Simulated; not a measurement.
# BGeSiH7O at 8 levels of theory: results, times and hardware

BGeSiH7O (SMILES BO[SiH2][GeH3]) has 11 atoms, and is taken here as neutral and with spin multiplicity 1. A run at the CCSD(T)/def2-TZVPP level (250 basis functions) took 3.2 min, on 4 threads of an Arm Neoverse V1.

Neighbour distances include: Ge–Si 2.38 Å, Si–O 1.66 Å, B–O 1.34 Å, Ge–H 1.54 Å. Single points, run with an electronic-structure code. Each run used 4 threads of an Arm Neoverse V1.

| Method | Basis | Energy (hartree) | Correlation energy (hartree) | HOMO–LUMO gap (eV) | Dipole (D) | Wall time | Notes |
| --- | --- | --- | --- | --- | --- | --- | --- |
| PBE-D4 | def2-TZVPP (250 functions) | −2470.29124 | – | 5.08 | 0.86 | 2.8 s | also forces |
| r²SCAN-D4 | def2-TZVPP (250 functions) | −2470.79957 | – | 5.78 | 0.79 | 6.0 s | also forces |
| PBE0-D4 | def2-TZVPP (250 functions) | −2470.38881 | – | 7.35 | – | 3.5 s |  |
| ωB97M-V | def2-TZVPP (250 functions) | −2470.69958 | – | 11.32 | 0.79 | 14 s | also forces |
| ωB97X-V | def2-TZVPP (250 functions) | −2470.62657 | – | 11.80 | – | 9.5 s |  |
| B2PLYP | def2-TZVPP (250 functions) | −2470.32250 | – | – | – | 6.0 s | 16 frozen orbitals |
| MP2 | def2-QZVPP (483 functions) | −2469.13058 | −1.02379 | – | – | 26 s | 16 frozen orbitals |
| CCSD(T) | def2-TZVPP (250 functions) | −2468.84699 | −0.79692 | – | – | 3.2 min | 16 frozen orbitals |

With matching settings and hardware, r²SCAN-D4/def2-TZVPP took about 2.2 times as long as PBE-D4/def2-TZVPP, and ωB97M-V/def2-TZVPP about 5.1 times. No ratio to PBE-D4/def2-TZVPP is drawn for the other higher levels, since the runs differ in settings.

The CCSD(T)/def2-TZVPP run was launched with `dft run in.yaml --threads 4 --pin off --events-out ev --progress --plain --max-ram 10444MiB`.

Each time is the wall time of a single run on a shared host, where other jobs can slow it. The program was a development build of December 2026, and later builds may differ in speed. Unless noted, its times include a search for a lower state from other starts. Results belong to these settings; their convergence is not shown here.
